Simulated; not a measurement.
What r²SCAN and PBE0 cost for CBNaP

CBNaP (SMILES [Na][B+]C#P) has 4 atoms, and is taken here with a charge of +1 and with spin multiplicity 3, which need not be its ground state. A run at the PBE0/def2-TZVPD level (152 basis functions) finished in 11 s, on 1 thread of an Arm Neoverse V1.

Neighbour distances: C–P 1.57 Å, Na–B 2.59 Å, B–C 1.48 Å. Single point, run with an electronic-structure code. Settings: def2-TZVPD (152 functions); unrestricted. PBE0 took 11 s on 1 thread of an Arm Neoverse V1. Result: energy −565.91577 hartree.

Another geometry was used too. Neighbour distances: C–P 1.58 Å, Na–B 2.39 Å, B–C 1.42 Å. Single point, run with an electronic-structure code. Settings: def2-SVP (61 functions); unrestricted; no search from other starts. r²SCAN-D4 took 3.6 s on 1 thread of an Arm Neoverse V1. Result: energy −565.90246 hartree.

The PBE0/def2-TZVPD run was launched with:
    dft run input.yaml --threads 1 --pin off --max-ram 2610MiB --events-out events.jsonl --progress --plain --runs-dir runs

Each time is the wall time of a single run on a shared host, where other jobs can slow it. The times of the program are those of a development build of December 2026. Unless noted, its times include a search for a lower state from other starts. Results belong to these settings; their convergence is not shown here.
